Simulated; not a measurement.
# MgCu: results and run times by method

The system is a crystal of composition MgCu. A relaxation of cell and atoms at the r²SCAN level (4 atoms, 12×12×8 k mesh) finished in 63 s, on 1 thread of an AMD EPYC 9R45 (Zen 5). Every run below took under five minutes.

Starting cell: 4 atoms, space group P6_3/mmc, edges of 4.159, 4.159 and 5.037 Å, angles of 90°, 90° and 120°, 18.87 Å³ per atom. Relaxation of cell and atoms, run with an electronic-structure code. Settings: plane waves to 500 eV with PAW; a 12×12×8 k mesh; no spin polarisation. r²SCAN took 63 s on 1 thread of an AMD EPYC 9R45 (Zen 5). Result: relaxed volume 17.92 Å³/atom, no gap.

Starting cell: 4 atoms, space group P6_3/mmc, edges of 4.141, 4.141 and 4.999 Å, angles of 90°, 90° and 120°, 18.56 Å³ per atom. Relaxation of cell and atoms, computed with an electronic-structure code. Settings: plane waves to 420 eV with PAW; a 12×12×8 k mesh; no spin polarisation. PBEsol took 50 s on 1 thread of a virtual AMD Turin (Zen 5). Result: relaxed volume 17.75 Å³/atom, no gap.

The r²SCAN run was launched with `dft run input.yaml --threads 1 --pin off --max-ram 2560MiB --backend cpu --events-out ev --progress --plain --runs-dir out`.

Times are wall-clock times, each measured once on a host shared with other jobs, which makes it rough. The times of the program are those of a development build of December 2026. Results belong to these settings; their convergence is not shown here.
